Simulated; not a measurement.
# ZnGeSiH3: results and run times by method

ZnGeSiH3 (SMILES [Zn][SiH2][GeH]) has 6 atoms, and is taken here as neutral and with spin multiplicity 2. A run at the r²SCAN-D4/def2-SVP level (96 basis functions) took 6.0 s, on 2 threads of an AMD EPYC 7R43 (Zen 3).

Neighbour distances: Ge–Si 2.31 Å, Zn–Si 2.59 Å, Ge–H 1.62 Å, Si–H 1.49 Å. Single points, run with an electronic-structure code. Settings: unrestricted. Each run used 2 threads of an AMD EPYC 7R43 (Zen 3).
- r²SCAN-D4 (def2-SVP, 96 functions; no search from other starts): 6.0 s; energy −4146.96790 hartree
- HF (STO-3G, 48 functions): 47 s; energy −4096.46713 hartree

No ratio is drawn from the two times, since the runs differ in settings. ⟨S²⟩ of the unrestricted determinant reaches 1.91, against 0.75 for a pure spin state.

The r²SCAN-D4/def2-SVP run was launched with `dft run input.yaml --threads 2 --pin off --max-ram 4350MiB --events-out events.jsonl --progress --plain --runs-dir runs`.

Times are wall-clock times, each measured once on a host shared with other jobs, which makes it rough. The program was a development build of December 2026, and later builds may differ in speed. Unless noted, its times include a search for a lower state from other starts. Results belong to these settings; their convergence is not shown here.
